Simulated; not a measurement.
C2H2BeO at 2 levels of theory: results, times and hardware

C2H2BeO (SMILES [BeH][O]C#C) has 6 atoms, and is taken here as neutral and with spin multiplicity 1. A run at the r²SCAN-D4/def2-SVP level (61 basis functions) finished in 2.3 s, on 1 thread of an AMD EPYC (Zen 3). Every run below took under ten seconds.

Neighbour distances include: C–O 1.27 Å, C–C 1.20 Å, Be–O 1.38 Å, C–H 1.04 Å. Single points, run with an electronic-structure code. Hardware for each run: 1 thread of an AMD EPYC (Zen 3).

Method     Basis                    Energy (hartree)  Wall time  Notes
r²SCAN-D4  def2-SVP (61 functions)  −167.10576        2.3 s      no search from other starts
HF         STO-3G (22 functions)    −164.21712        0.64 s

No ratio is drawn from the two times, since the runs differ in settings.

The r²SCAN-D4/def2-SVP run was launched with:
    dft run input.yaml --threads 1 --pin off --max-ram 2610MiB --events-out events.jsonl --progress --plain --runs-dir runs

Times are wall-clock times, each measured once on a shared host, where other jobs can slow it. The program was a development build of December 2026, and later builds may differ in speed. Unless noted, its times include a search for a lower state from other starts. The results hold for the settings shown, and need not be converged.
